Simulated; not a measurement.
How long does r²SCAN take for C4H3P?

C4H3P (SMILES C#CC1=PC1) has 8 atoms, and is taken here as neutral and with spin multiplicity 1. A run at the r²SCAN-D4/def2-SVP level (89 basis functions) needed 3.9 s, on 1 thread of an Intel Xeon at 2.5 GHz (Skylake/Cascade Lake). Every run below took under ten seconds.

Neighbour distances: C–P 1.67 to 1.87 Å, C–C 1.21 to 1.49 Å, C–H 1.05 to 1.09 Å. Single points, computed with an electronic-structure code. Hardware for each run: 1 thread of an Intel Xeon at 2.5 GHz (Skylake/Cascade Lake).

Method     Basis                    Energy (hartree)  Wall time  Notes
r²SCAN-D4  def2-SVP (89 functions)  −495.10488        3.9 s      no search from other starts
HF         STO-3G (32 functions)    −488.08953        0.55 s

No cost ratio is given, since the runs differ in settings.

The r²SCAN-D4/def2-SVP run was launched with:
    dft run input.yaml --threads 1 --pin off --max-ram 2610MiB --events-out events.jsonl --progress --plain --runs-dir runs

Each time is the wall time of a single run on a shared host, where other jobs can slow it. The program was a development build of December 2026, and later builds may differ in speed. Unless noted, its times include a search for a lower state from other starts. The results hold for the settings shown, and need not be converged.
